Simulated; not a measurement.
# CuSi26C27 at 2 levels of theory: results, times and hardware

The system is a supercell of composition CuSi26C27 with a charge of +2 per cell. A run at the HSE06 level (54 atoms, 1×1×1 shifted k mesh) finished in 1.8 min, on 8 threads of an AMD EPYC 7R43 (Zen 3), building on an earlier run. Every run below took under five minutes.

Cell: 54 atoms, edges of 9.291 Å, angles of 60°, 10.50 Å³ per atom. Single points with forces, computed with an electronic-structure code. Settings: spin-polarised; total moment held. Each one ran with 8 threads of an AMD EPYC 7R43 (Zen 3).
- r²SCAN (plane waves to 500 eV with PAW (an earlier set); 2×2×2 shifted mesh): 50 s; no gap, largest force 0.068 eV/Å, net moment 1.00 μB
- HSE06 (plane waves to 420 eV with PAW (an earlier set); 1×1×1 shifted mesh; started from an earlier run; also populations, field gradients and analysis of states): 1.8 min; largest force 0.755 eV/Å

No ratio is drawn from the two times, since the runs differ in settings. At one k point in this cell, the results of HSE06 may be off.

The HSE06 run was launched with `dft run input.yaml --threads 8 --pin off --max-ram 18841MiB --backend cpu --events-out ev --progress --plain --runs-dir out`.

Times are wall-clock times, each measured once on a host shared with other jobs, which makes it rough. The times of the program are those of a development build of December 2026. With spin, its times can include a search for a lower state. The 1×1×1 mesh is coarse, and a denser one would cost more. The results hold for the settings shown, and need not be converged.
